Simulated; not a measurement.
CH4Cl2SiTe at 11 levels of theory: results, times and hardware

CH4Cl2SiTe (SMILES [SiH3]C(Cl)(Cl)[TeH]) has 9 atoms, and is taken here as neutral and with spin multiplicity 1. A run at the CCSD(T)/def2-TZVPP level (263 basis functions) needed 3.7 min, on 4 threads of an Intel Xeon Platinum 8375C (Ice Lake).

Neighbour distances include: C–Te 2.17 Å, C–Cl 1.77 to 1.78 Å, Si–C 1.90 Å, Te–H 1.66 Å. Single points, computed with an electronic-structure code. Settings: core potential. Each one ran with 4 threads of an Intel Xeon Platinum 8375C (Ice Lake).

Method      Basis                       Energy (hartree)  Correlation energy (hartree)  HOMO–LUMO gap (eV)  Dipole (D)  Wall time  Notes
LDA         def2-TZVPP (263 functions)  −1513.56113       –                             3.03                –           1.9 s
BLYP-D4     def2-TZVPP (263 functions)  −1518.39562       –                             3.04                –           2.7 s
B97M-V      def2-TZVPP (263 functions)  −1518.13232       –                             3.50                –           8.5 s
r²SCAN-D4   def2-TZVPP (263 functions)  −1518.45165       –                             3.45                1.31        5.5 s      also forces
HSE06-D4    def2-TZVPP (263 functions)  −1517.97618       –                             4.20                –           4.7 s
PBE0-D4     def2-TZVPP (263 functions)  −1518.00279       –                             4.97                –           4.3 s
r²SCAN0-D4  def2-TZVPP (263 functions)  −1518.40751       –                             5.20                –           7.5 s
PBE-QIDH    def2-TZVPP (263 functions)  −1517.57266       –                             –                   –           9.0 s      20 frozen orbitals
MP2         def2-QZVPP (469 functions)  −1516.55242       −1.37134                      –                   –           31 s       20 frozen orbitals
RPA@PBE     def2-TZVPP (263 functions)  −1516.82459       −1.75284                      –                   –           9.5 s      20 frozen orbitals
CCSD(T)     def2-TZVPP (263 functions)  −1516.36683       −1.22400                      –                   –           3.7 min    20 frozen orbitals

With matching settings and hardware, PBE-QIDH/def2-TZVPP took about 4.8 times as long as LDA/def2-TZVPP, RPA@PBE/def2-TZVPP about 5.1 times and CCSD(T)/def2-TZVPP about 120 times. No ratio to LDA/def2-TZVPP is drawn for r²SCAN-D4/def2-TZVPP or MP2/def2-QZVPP, since the runs differ in settings.

The CCSD(T)/def2-TZVPP run was launched with:
    dft run in.yaml --threads 4 --pin off --events-out ev --progress --plain --max-ram 10444MiB

Each time is the wall time of a single run on a shared host, where other jobs can slow it. The times of the program are those of a development build of December 2026. Unless noted, its times include a search for a lower state from other starts. Results belong to these settings; their convergence is not shown here.
